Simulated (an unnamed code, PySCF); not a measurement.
# CH10O2Si3 at 4 levels of theory: results, times and hardware

CH10O2Si3 (SMILES C[SiH](O[SiH3])O[SiH3]) has 16 atoms, and is taken here as neutral and with spin multiplicity 1. A run at the CCSD(T)/def2-SVP level (146 basis functions) took 24 s in the unnamed code, on 4 threads of an Arm Neoverse V1.

Neighbour distances: Si–O 1.66 Å, Si–C 1.86 Å, Si–H 1.49 Å, C–H 1.10 Å. Single points, computed with the unnamed code. Each run used 4 threads of an Arm Neoverse V1.

| Method | Basis | Energy (hartree) | Correlation energy (hartree) | Wall time | Notes |
| --- | --- | --- | --- | --- | --- |
| MP2 | def2-TZVPP (359 functions) | −1061.56453 | −1.01838 | 9.6 s | 18 frozen orbitals |
| CCSD(T) | def2-SVP (146 functions) | −1060.88390 | −0.89920 | 24 s | 18 frozen orbitals |

No ratio is drawn from the two times, since the runs differ in settings.

Another geometry was used too. Neighbour distances: Si–O 1.65 to 1.66 Å, Si–C 1.86 Å, Si–H 1.49 to 1.50 Å, C–H 1.10 Å. NMR calculation, run with PySCF 2.14.0 (with in-house routines). Settings: pcSseg-1 (173 functions); density fitting; ωB97X-D. Result: mean C shielding 182.6 ppm, mean H shielding 27.83 ppm, HOMO–LUMO gap 12.04 eV.

Another geometry was used too. Neighbour distances: Si–O 1.62 Å, Si–C 1.89 Å, Si–H 1.46 Å, C–H 1.09 Å. Single point, computed with the unnamed code. Settings: def2-SVP (146 functions); no search from other starts. r²SCAN-D4 took 2.4 s on 4 threads of an Arm Neoverse V1. Result: energy −1062.60454 hartree.

The CCSD(T)/def2-SVP run was launched with `dft run input.yaml --threads 4 --pin off --max-ram 7830MiB --events-out events.jsonl --progress --plain --runs-dir runs`.

Each time is the wall time of a single run on a host shared with other jobs, which makes it rough. The unnamed code was a development build of December 2026, and later builds may differ in speed. Unless noted, its times include a search for a lower state from other starts. The results hold for the settings shown, and need not be converged.
